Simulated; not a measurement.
# Nb2N2: results and run times by method

Nb2N2 has 4 atoms, and is taken here as neutral and with spin multiplicity 1. A run at the CCSD(T)/def2-TZVPP level (174 basis functions) took 69 s, on 4 threads of an Arm Neoverse V1, building on an earlier run. Every run below took under five minutes.

Neighbour distances: Nb–Nb 2.69 Å, Nb–N 1.85 Å. Single points, computed with an electronic-structure code. Settings: no search from other starts; core potential; started from an earlier run. Each one ran with 4 threads of an Arm Neoverse V1.

| Method | Basis | Energy (hartree) | Correlation energy (hartree) | HOMO–LUMO gap (eV) | Wall time | Notes |
| --- | --- | --- | --- | --- | --- | --- |
| PBE-D4 | def2-TZVP (142 functions) | −223.41162 | – | – | 6.0 s |  |
| r²SCAN-D4 | def2-TZVP (142 functions) | −223.46479 | – | 0.24 | 4.6 s | also forces |
| HF | def2-TZVP (142 functions) | −221.59023 | – | 6.28 | 1.8 s |  |
| B3LYP-D4 | def2-TZVP (142 functions) | −223.50570 | – | 1.43 | 2.5 s |  |
| PBE0-D4 | def2-TZVP (142 functions) | −223.30942 | – | 1.77 | 2.8 s |  |
| r²SCAN0-D4 | def2-TZVP (142 functions) | −223.33385 | – | 2.06 | 4.6 s |  |
| PBE-QIDH | def2-TZVP (142 functions) | −223.13325 | – | – | 4.0 s | 2 frozen orbitals |
| MP2 | def2-TZVP (142 functions) | −222.81395 | −1.22370 | – | 3.1 s | 2 frozen orbitals |
| CCSD(T) | def2-TZVPP (174 functions) | −222.94886 | −1.35010 | – | 69 s | 2 frozen orbitals |

No ratio to PBE-D4/def2-TZVP is drawn for the higher levels, because of different settings or a start from an earlier run.

The CCSD(T)/def2-TZVPP run was launched with `dft run in.yaml --threads 4 --pin off --events-out ev --progress --plain --max-ram 3916MiB`.

Times are wall-clock times, each measured once on a shared host, where other jobs can slow it. The program was a development build of December 2026, and later builds may differ in speed. The results hold for the settings shown, and need not be converged.
